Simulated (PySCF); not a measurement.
# CH8B3NS at 4 levels of theory: results, times and hardware

CH8B3NS (SMILES BN(B)BSC) has 14 atoms, and is taken here as neutral and with spin multiplicity 1. An NMR calculation at the B3LYP/pcSseg-1 level (149 basis functions) took 13 s in PySCF, on 1 thread of an Arm Neoverse V2. Every run below took under a minute.

Neighbour distances include: C–S 1.82 Å, B–S 1.79 Å, B–N 1.44 to 1.46 Å, C–H 1.10 Å. NMR calculations, run with PySCF 2.14.0 (with in-house routines). Settings: pcSseg-1 (149 functions); density fitting.

| Method | Mean C shielding (ppm) | Mean H shielding (ppm) | HOMO–LUMO gap (eV) | Wall time | Hardware |
| --- | --- | --- | --- | --- | --- |
| LDA | 163.6 | 25.85 | 3.78 | 14 s | 1 thread, Arm Neoverse V2 |
| PBE | 162.0 | 26.39 | 3.94 | 17 s | 1 thread, Arm Neoverse V2 |
| B3LYP | 161.5 | 26.75 | 5.60 | 13 s | 1 thread, Arm Neoverse V2 |
| PBE0 | 167.2 | 26.53 | 6.06 | 12 s | 1 thread, Arm Neoverse V1 |

On like hardware and at like settings, B3LYP took about 0.75 times as long as PBE. A ratio under one can come from fewer iterations or a quieter host. No ratio to PBE is drawn for PBE0, since the runs differ in hardware.

Each time is the wall time of a single run on a host shared with other jobs, which makes it rough. The results hold for the settings shown, and need not be converged.
